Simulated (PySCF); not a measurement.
# What revPBE and PBE0 cost for C4H4F2Se

C4H4F2Se (SMILES C#CC(F)(F)C[SeH]) has 11 atoms, and is taken here as neutral and with spin multiplicity 1. An NMR calculation at the PBE0/pcSseg-1 level (163 basis functions) took 18 s in PySCF, on 1 thread of an Arm Neoverse V1.

Neighbour distances include: C–Se 1.97 Å, C–F 1.37 Å, C–C 1.20 to 1.52 Å, Se–H 1.45 Å. NMR calculation, computed with PySCF 2.14.0 (with in-house routines). Settings: pcSseg-1 (163 functions); density fitting. PBE0 took 18 s on 1 thread of an Arm Neoverse V1. Result: mean C shielding 106.2 ppm, mean H shielding 28.96 ppm, HOMO–LUMO gap 6.56 eV.

Another geometry was used too. Neighbour distances include: C–Se 1.95 Å, C–F 1.36 Å, C–C 1.20 to 1.51 Å, Se–H 1.45 Å. Single point, computed with PySCF 2.14.0 (with in-house routines). Settings: def2-SVPD (199 functions); density fitting. revPBE took 26 s on 1 thread of an Arm Neoverse V1. Result: energy −2755.14085 hartree, HOMO–LUMO gap 4.31 eV, dipole 1.98 D.

Times are wall-clock times, each measured once on a shared host, where other jobs can slow it. The results hold for the settings shown, and need not be converged.
